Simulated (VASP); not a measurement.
How long does r²SCAN take for RbTeO3?

The system is a crystal of composition RbTeO3. A relaxation of cell and atoms at the r²SCAN level (5 atoms, 5×5×5 k mesh) took 95 s in VASP, with 1 MPI rank on an Intel Xeon 6975P-C (Granite Rapids).

Starting cell: 5 atoms, space group Pm-3m, edges of 4.510 Å, angles of 90°, 18.35 Å³ per atom. Relaxations of cell and atoms, computed with VASP 6.6.1. Settings: plane waves to 600 eV with PAW (O, Rb_sv, Te); no spin polarisation.

Method  k mesh  Relaxed volume (Å³/atom)  Gap (eV)  Wall time  Hardware
LDA     4×4×4   13.58                     none      69 s       1 MPI rank, AMD EPYC 9R45 (Zen 5)
PBEsol  5×5×5   14.00                     none      79 s       1 MPI rank, Intel Xeon Platinum 8259CL (Cascade Lake)
r²SCAN  5×5×5   13.98                     none      95 s       1 MPI rank, Intel Xeon 6975P-C (Granite Rapids)

No ratio to LDA is drawn for r²SCAN, since the runs differ in hardware and settings. The time of r²SCAN includes a first step with PBE, which took 10 s.

Each step of the r²SCAN run was launched with:
    mpirun -np 1 vasp_std > vasp.out

Times are wall-clock times, each measured once on a host shared with other jobs, which makes it rough. The results hold for the settings shown, and need not be converged.
